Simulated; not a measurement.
# How long does CCSD(T) take for MgSiH?

MgSiH has 3 atoms, and is taken here with a charge of +1 and with spin multiplicity 1. A run at the CCSD(T)/def2-QZVPP level (163 basis functions) needed 11 s, on 1 thread of an Arm Neoverse V1. Every run below took under a minute.

Neighbour distances: Mg–Si 2.54 Å, Si–H 1.55 Å. Single points, computed with an electronic-structure code. Settings: def2-QZVPP (163 functions). Each run used 1 thread of an Arm Neoverse V1.

| Method | Energy (hartree) | Correlation energy (hartree) | Wall time | Notes |
| --- | --- | --- | --- | --- |
| BLYP | −489.88391 | – | 16 s | unrestricted |
| PBE | −489.59388 | – | 12 s | unrestricted |
| B97M-V | −489.74650 | – | 55 s | unrestricted |
| r²SCAN | −489.80037 | – | 50 s | unrestricted |
| HF | −488.84422 | – | 28 s | unrestricted |
| B3LYP | −489.90886 | – | 14 s | unrestricted |
| PBE0 | −489.63307 | – | 15 s | unrestricted |
| ωB97M-V | −489.83218 | – | 30 s | unrestricted |
| B2PLYP | −489.63166 | – | 28 s | 10 frozen orbitals; unrestricted |
| CCSD(T) | −488.99289 | −0.15396 | 11 s | 10 frozen orbitals |

No ratio to PBE is drawn for the higher levels, because of different settings or searches for a lower state. ⟨S²⟩ of the unrestricted determinant reaches 0.57, against 0.00 for a pure spin state.

The CCSD(T) run was launched with `dft run in.yaml --threads 1 --pin off --events-out ev --progress --plain --max-ram 2393MiB`.

Times are wall-clock times, each measured once on a shared host, where other jobs can slow it. The program was a development build of December 2026, and later builds may differ in speed. Unless noted, its times include a search for a lower state from other starts. Results belong to these settings; their convergence is not shown here.
